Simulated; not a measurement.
# How long does CCSD(T) take for MoO2Br2?

MoO2Br2 has 5 atoms, and is taken here with a charge of +1 and with spin multiplicity 2. A run at the CCSD(T)/def2-SVP level (123 basis functions) needed 1.7 min, on 4 threads of an AMD EPYC 7B13 (Zen 3), building on an earlier run. Every run below took under five minutes.

Neighbour distances: Mo–Br 2.42 Å, Mo–O 1.67 Å. Single points, computed with an electronic-structure code. Settings: unrestricted; no search from other starts; core potential; started from an earlier run. Each run used 4 threads of an AMD EPYC 7B13 (Zen 3).
- PBE-D4 (def2-TZVP, 198 functions): 10 s; energy −5365.99014 hartree
- r²SCAN-D4 (def2-TZVP, 198 functions): 52 s; energy −5366.79498 hartree
- PBE0-D4 (def2-TZVP, 198 functions): 16 s; energy −5366.06347 hartree
- CCSD(T) (def2-SVP, 123 functions; 20 frozen orbitals): 1.7 min; energy −5362.28695 hartree, correlation energy −1.26352 hartree

No ratio to PBE-D4/def2-TZVP is drawn for r²SCAN-D4/def2-TZVP, PBE0-D4/def2-TZVP or CCSD(T)/def2-SVP, because of different settings or a start from an earlier run. ⟨S²⟩ of the unrestricted determinant reaches 1.75, against 0.75 for a pure spin state. The T1 diagnostic reaches 0.068, so coupled cluster is less dependable here than usual.

The CCSD(T)/def2-SVP run was launched with `dft run in.yaml --threads 4 --pin off --events-out ev --progress --plain --max-ram 3916MiB`.

Each time is the wall time of a single run on a host shared with other jobs, which makes it rough. The program was a development build of December 2026, and later builds may differ in speed. The results hold for the settings shown, and need not be converged.
